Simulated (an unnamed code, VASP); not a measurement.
How long does r²SCAN take for LaCuH4?

The system is a crystal of composition LaCuH4. A relaxation of cell and atoms at the r²SCAN+rVV10 level (6 atoms, 8×8×8 k mesh) finished in 65 s in the unnamed code, on 2 threads of an Arm Neoverse V2.

Starting cell: 6 atoms, space group R-3m, edges of 4.685 Å, angles of 51.5°, 9.68 Å³ per atom. Relaxation of cell and atoms, computed with the unnamed code. Settings: plane waves to 500 eV with PAW; an 8×8×8 k mesh; no spin polarisation. r²SCAN+rVV10 took 65 s on 2 threads of an Arm Neoverse V2. Result: relaxed volume 10.02 Å³/atom, no gap.

The cell is the same as at the start above. Single point with forces and stress, run with VASP 6.6.1. Settings: plane waves to 600 eV with PAW (Cu, H, La); a 6×6×6 k mesh; no spin polarisation; PBEsol. Result: no gap, pressure 0.0 GPa, largest force 0.023 eV/Å.

The r²SCAN+rVV10 run was launched with:
    dft run input.yaml --threads 2 --pin off --max-ram 2211MiB --backend cpu --events-out ev --progress --plain --runs-dir out

Times are wall-clock times, each measured once on a shared host, where other jobs can slow it. The times of the unnamed code are those of a development build of December 2026. Results belong to these settings; their convergence is not shown here.
